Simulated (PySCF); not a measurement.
# CO3Pr at 2 levels of theory: results, times and hardware

CO3Pr has 5 atoms, and is taken here with a charge of +2 and with spin multiplicity 1. A run at the CAM-B3LYP level (86 basis functions) took 5.0 s in PySCF, on 2 threads of an Arm Neoverse V1, building on an earlier run. Every run below took under ten seconds.

Neighbour distances: Pr–O 1.98 Å, Pr–C 2.58 Å, C–O 1.15 to 1.42 Å. Single points with forces, run with PySCF 2.14.0. Settings: Pr lcecp-2-SVP with ECP47, O def2-SVP, C def2-SVP (86 functions); density fitting; one f electron in the core, outside the multiplicity; started from an earlier run. Each run used 2 threads of an Arm Neoverse V1.

| Method | Energy (hartree) | HOMO–LUMO gap (eV) | Wall time |
| --- | --- | --- | --- |
| HF | −300.31773 | 11.11 | 2.5 s |
| CAM-B3LYP | −301.98607 | 6.53 | 5.0 s |

No cost ratio is given, because of a start from an earlier run.

The CAM-B3LYP run was launched with `OMP_NUM_THREADS=2 python run.py`.

Times are wall-clock times, each measured once on a shared host, where other jobs can slow it. The results hold for the settings shown, and need not be converged.
